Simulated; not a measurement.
# C5H3FN2S: results and run times by method

C5H3FN2S (SMILES CC#Cc1nsc(F)n1) has 12 atoms, and is taken here as neutral and with spin multiplicity 1. A run at the CCSD(T)/def2-SVP level (145 basis functions) needed 39 s, on 4 threads of an Arm Neoverse V1. Every run below took under a minute.

Neighbour distances include: N–S 1.67 Å, C–S 1.74 Å, C–F 1.31 Å, C–N 1.29 to 1.38 Å. Single points, run with an electronic-structure code. Each one ran with 4 threads of an Arm Neoverse V1.

| Method | Basis | Energy (hartree) | Correlation energy (hartree) | Wall time | Notes |
| --- | --- | --- | --- | --- | --- |
| MP2 | def2-TZVPP (332 functions) | −798.61743 | −1.58322 | 10 s | 13 frozen orbitals |
| CCSD(T) | def2-SVP (145 functions) | −797.78162 | −1.36175 | 39 s | 13 frozen orbitals |

No ratio is drawn from the two times, since the runs differ in settings.

Another geometry was used too. Neighbour distances include: N–S 1.63 Å, C–S 1.75 Å, C–F 1.31 Å, C–N 1.28 to 1.36 Å. Single point, run with an electronic-structure code. Settings: def2-SVP (145 functions); no search from other starts. r²SCAN-D4 took 1.9 s on 4 threads of an Arm Neoverse V1. Result: energy −799.13182 hartree.

The CCSD(T)/def2-SVP run was launched with `dft run input.yaml --threads 4 --pin off --max-ram 7830MiB --events-out events.jsonl --progress --plain --runs-dir runs`.

Times are wall-clock times, each measured once on a shared host, where other jobs can slow it. The program was a development build of December 2026, and later builds may differ in speed. Unless noted, its times include a search for a lower state from other starts. Results belong to these settings; their convergence is not shown here.
